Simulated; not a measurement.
# How long does r²SCAN take for C4H8Si2?

C4H8Si2 (SMILES C#CC([SiH3])=C[SiH3]) has 14 atoms, and is taken here as neutral and with spin multiplicity 1. A run at the r²SCAN-D4/def2-SVP level (132 basis functions) needed 1.8 s, on 4 threads of an Arm Neoverse V1. Every run below took under ten seconds.

Neighbour distances: Si–C 1.88 to 1.90 Å, C–C 1.20 to 1.41 Å, Si–H 1.46 to 1.47 Å, C–H 1.05 to 1.09 Å. Single points, run with an electronic-structure code. Each run used 4 threads of an Arm Neoverse V1.
- r²SCAN-D4 (def2-SVP, 132 functions; no search from other starts): 1.8 s; energy −735.66269 hartree
- HF (STO-3G, 46 functions): 0.18 s; energy −725.36890 hartree

No ratio is drawn from the two times, since the runs differ in settings.

The r²SCAN-D4/def2-SVP run was launched with `dft run input.yaml --threads 4 --pin off --max-ram 7830MiB --events-out events.jsonl --progress --plain --runs-dir runs`.

Each time is the wall time of a single run on a shared host, where other jobs can slow it. The program was a development build of December 2026, and later builds may differ in speed. Unless noted, its times include a search for a lower state from other starts. The results hold for the settings shown, and need not be converged.
